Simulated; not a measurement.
# Mg64Si33: results and run times by method

The system is a supercell of composition Mg64Si33 with a charge of +1 per cell. A run at the HSE06 level (97 atoms, 1×1×1 shifted k mesh) needed 2.7 min, on one NVIDIA H100 GPU and 4 threads of an AMD EPYC 7R13 (Zen 3). Every run below took under five minutes.

Cell: 97 atoms, edges of 12.649 Å, angles of 90°, 20.87 Å³ per atom. Single point with forces, populations and analysis of states, run with an electronic-structure code. Settings: plane waves to 420 eV with PAW; a 1×1×1 shifted k mesh; spin-polarised; symmetry off. HSE06 took 2.7 min on one NVIDIA H100 GPU and 4 threads of an AMD EPYC 7R13 (Zen 3). Result: largest force 0.035 eV/Å.

At one k point in this cell, the results of HSE06 may be off.

Starting cell: 97 atoms, edges of 12.649 Å, angles of 90°, 20.87 Å³ per atom. Its atoms' positions may differ from those above. Relaxation of the atoms, run with an electronic-structure code. Further output: populations. Settings: plane waves to 420 eV with PAW; a 1×1×1 shifted k mesh; spin-polarised; symmetry off. PBEsol took 45 s on one NVIDIA GB300 GPU and 8 threads of an Arm Neoverse V2. Result: gap 0.08 eV, net moment 0.96 μB.

The HSE06 run was launched with `dft run in.yaml --threads 4 --pin off --max-ram 42750MiB --runs-dir r --events-out ev --progress --plain --backend cuda --devices 0, --max-vram 37GiB`.

Times are wall-clock times, each measured once on a shared host, where other jobs can slow it. Other jobs may have used the GPU too. The times of the program are those of a development build of December 2026. With spin, its times can include a search for a lower state. Gaps lie between the cell's highest filled and lowest empty level on the k mesh. Some runs may not have reached the lowest state. Results belong to these settings; their convergence is not shown here.
